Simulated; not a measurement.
SiNH2Se: results and run times by method

SiNH2Se (SMILES [N][Si].[SeH2]) has 5 atoms, and is taken here as neutral and with spin multiplicity 2. A run at the r²SCAN-D4/def2-SVP level (74 basis functions) took 3.9 s, on 1 thread of an Intel Xeon Platinum 8259CL (Cascade Lake). Every run below took under ten seconds.

Neighbour distances: Si–N 1.57 Å, Se–H 1.44 Å. No bond of normal length joins SiN and H2Se, which come within 2.91 Å. Single points, computed with an electronic-structure code. Settings: unrestricted. Hardware for each run: 1 thread of an Intel Xeon Platinum 8259CL (Cascade Lake).

Method     Basis                    Energy (hartree)  Wall time  Notes
r²SCAN-D4  def2-SVP (74 functions)  −2746.37609       3.9 s      no search from other starts
HF         STO-3G (34 functions)    −2713.90953       2.9 s

No ratio is drawn from the two times, since the runs differ in settings. ⟨S²⟩ of the unrestricted determinant reaches 1.30, against 0.75 for a pure spin state.

The r²SCAN-D4/def2-SVP run was launched with:
    dft run input.yaml --threads 1 --pin off --max-ram 2610MiB --events-out events.jsonl --progress --plain --runs-dir runs

Each time is the wall time of a single run on a shared host, where other jobs can slow it. The program was a development build of December 2026, and later builds may differ in speed. Unless noted, its times include a search for a lower state from other starts. Results belong to these settings; their convergence is not shown here.
